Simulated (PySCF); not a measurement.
How long does PBE0 take for Ga3SiN3H14O?

Ga3SiN3H14O has 22 atoms, and is taken here as neutral and with spin multiplicity 1. An NMR calculation at the PBE0/pcSseg-1 level (285 basis functions) took 5.4 min in PySCF, on 1 thread of an AMD EPYC.

Neighbour distances include: Ga–Si 2.40 Å, Ga–O 2.24 Å, Ga–N 1.98 to 2.09 Å, Si–O 1.70 Å. NMR calculations, computed with PySCF 2.14.0 (with in-house routines). Settings: pcSseg-1 (285 functions); density fitting. Each run used 1 thread of an AMD EPYC.

Method  Mean H shielding (ppm)  HOMO–LUMO gap (eV)  Wall time  Notes
PBE     28.53                   4.63                5.5 min
PBE0    28.77                   6.73                5.4 min    also field gradients and fields on a grid

No cost ratio is given, since the runs differ in settings.

Times are wall-clock times, each measured once on a shared host, where other jobs can slow it. Results belong to these settings; their convergence is not shown here.
